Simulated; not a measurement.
The cost of calculations on PtCd3

The system is a crystal of composition PtCd3. A relaxation of cell and atoms at the r²SCAN level (4 atoms, 16×16×16 k mesh) finished in 7.6 min, on 1 thread of an Arm Neoverse V2.

Starting cell: 4 atoms, space group I4/mmm, edges of 5.220 Å, angles of 133.1°, 133.1° and 68.5°, 18.60 Å³ per atom. Relaxations of cell and atoms, computed with an electronic-structure code. Settings: no spin polarisation.

Method      Basis        k mesh    Relaxed volume (Å³/atom)  Gap (eV)  Wall time  Hardware                    Notes
PBE-D3(BJ)  PAW, 420 eV  16×16×16  18.23                     none      5.6 min    1 thread, Arm Neoverse V1
PBEsol      PAW, 420 eV  14×14×14  17.98                     none      2.2 min    2 threads, Arm Neoverse V2  also fields on a grid
r²SCAN      PAW, 500 eV  16×16×16  18.47                     none      7.6 min    1 thread, Arm Neoverse V2

No ratio to PBE-D3(BJ) is drawn for r²SCAN, since the runs differ in hardware and settings.

The r²SCAN run was launched with:
    dft run input.yaml --threads 1 --pin off --max-ram 3072MiB --backend cpu --events-out ev --progress --plain --runs-dir out

Each time is the wall time of a single run on a host shared with other jobs, which makes it rough. The times of the program are those of a development build of December 2026. The results hold for the settings shown, and need not be converged.
